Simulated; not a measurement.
# How long does CCSD(T) take for AlSiH3F?

AlSiH3F (SMILES [F][AlH][SiH2+]) has 6 atoms, and is taken here with a charge of +1 and with spin multiplicity 1. A run at the CCSD(T)/def2-TZVPP level (157 basis functions) needed 12 s, on 2 threads of an Arm Neoverse V1. Every run below took under a minute.

Neighbour distances: Al–Si 2.54 Å, Al–F 1.63 Å, Si–H 1.48 Å, Al–H 1.55 Å. Single points, run with an electronic-structure code. Settings: def2-TZVPP (157 functions). Each run used 2 threads of an Arm Neoverse V1.
- PBE-D4: 1.4 s; energy −632.97560 hartree
- r²SCAN-D4: 2.5 s; energy −633.26076 hartree
- B3LYP-D4: 1.9 s; energy −633.41529 hartree
- PBE0-D4: 1.6 s; energy −633.02656 hartree, HOMO–LUMO gap 4.65 eV
- ωB97M-V: 6.0 s; energy −633.29388 hartree
- CCSD(T) (11 frozen orbitals): 12 s; energy −632.32936 hartree, correlation energy −0.46054 hartree

With matching settings and hardware, r²SCAN-D4 took about 1.8 times as long as PBE-D4, ωB97M-V about 4.5 times and CCSD(T) about 8.9 times.

The CCSD(T) run was launched with `dft run in.yaml --threads 2 --pin off --events-out ev --progress --plain --max-ram 4352MiB`.

Times are wall-clock times, each measured once on a host shared with other jobs, which makes it rough. The program was a development build of December 2026, and later builds may differ in speed. Unless noted, its times include a search for a lower state from other starts. Results belong to these settings; their convergence is not shown here.
